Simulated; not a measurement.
# The cost of calculations on SiH3O3Cl

SiH3O3Cl has 8 atoms, and is taken here as neutral and with spin multiplicity 1. A run at the CCSD(T)/def2-QZVPP level (388 basis functions) took 9.6 s, on one NVIDIA H100 GPU and 4 threads of an AMD EPYC 7R13 (Zen 3).

Neighbour distances: Si–Cl 2.07 Å, Si–O 1.64 Å, O–H 0.96 Å. Single points, computed with an electronic-structure code. Hardware for each run: one NVIDIA H100 GPU and 4 threads of an AMD EPYC 7R13 (Zen 3).

| Method | Basis | Energy (hartree) | Dipole (D) | Wall time | Notes |
| --- | --- | --- | --- | --- | --- |
| LDA | def2-TZVPP | −973.27047 | 0.51 | 1.1 s | also forces |
| PBE-D4 | def2-TZVPP | −976.95299 | 0.45 | 1.3 s | also forces |
| B97M-V | def2-TZVPP | −977.26168 | 0.47 | 1.6 s | also forces |
| r²SCAN-D4 | def2-TZVPP | −977.36494 | 0.46 | 1.2 s | also forces |
| B3LYP-D4 | def2-TZVPP | −977.56860 | 0.55 | 1.1 s | also forces |
| PBE0-D4 | def2-TZVPP | −977.01673 | 0.52 | 1.0 s | also forces |
| ωB97M-V | def2-TZVPP | −977.42498 | 0.56 | 1.7 s | also forces |
| PBE-QIDH | def2-TZVPP | −976.82094 | – | 1.3 s |  |
| MP2 | def2-TZVPP | −976.15445 | – | 1.1 s |  |
| CCSD(T) | def2-TZVPP | −976.21619 | – | 1.7 s |  |
| CCSD(T) | def2-QZVPP (388 functions) | −976.33674 | – | 9.6 s |  |

No ratio to PBE-D4/def2-TZVPP is drawn for the higher levels, because of different settings or a GPU on a shared host.

Another geometry was used too. Neighbour distances: Si–Cl 2.06 Å, Si–O 1.62 Å, O–H 0.96 Å. Single points, computed with an electronic-structure code. Settings: def2-TZVPP. Each one ran with 4 threads of an AMD EPYC 7R13 (Zen 3).

| Method | Energy (hartree) | Correlation energy (hartree) | HOMO–LUMO gap (eV) | Wall time | Notes |
| --- | --- | --- | --- | --- | --- |
| LDA | −973.27121 | – | 7.03 | 0.85 s |  |
| RPA@PBE | −976.64666 | −1.57311 | – | 2.9 s | 13 frozen orbitals |

No cost ratio is given, because of a very short run.

The RPA@PBE/def2-TZVPP run was launched with `dft run in.yaml --threads 4 --pin off --events-out ev --progress --plain --max-ram 10444MiB`.

Times are wall-clock times, each measured once on a shared host, where other jobs can slow it. Other jobs may have used the GPU too. The program was a development build of December 2026, and later builds may differ in speed. Unless noted, its times include a search for a lower state from other starts. Results belong to these settings; their convergence is not shown here.
